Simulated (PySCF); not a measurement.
# The cost of calculations on C6H6O4

C6H6O4 (SMILES COC(=O)C1=C(C(=O)O)C1) has 16 atoms, and is taken here as neutral and with spin multiplicity 1. An NMR calculation at the PBE0/pcSseg-1 level (200 basis functions) took 30 s in PySCF, on 1 thread of an Arm Neoverse V2.

Neighbour distances: C–O 1.20 to 1.42 Å, C–C 1.32 to 1.50 Å, O–H 0.97 Å, C–H 1.08 to 1.09 Å. NMR calculations with field gradients, run with PySCF 2.14.0 (with in-house routines). Settings: density fitting. Hardware for each run: 1 thread of an Arm Neoverse V2.

| Method | Basis | Mean C shielding (ppm) | Mean H shielding (ppm) | HOMO–LUMO gap (eV) | Wall time | Notes |
| --- | --- | --- | --- | --- | --- | --- |
| KT2 | ANO-RCC-VDZP (170 functions) | 89.6 | 27.65 | 3.26 | 51 s | continuum solvent, dimethylsulfoxide; also a triplet excitation |
| PBE0 | pcSseg-1 (200 functions) | 77.4 | 28.04 | 5.33 | 30 s |  |

No ratio is drawn from the two times, since the runs differ in settings.

Times are wall-clock times, each measured once on a host shared with other jobs, which makes it rough. Results belong to these settings; their convergence is not shown here.
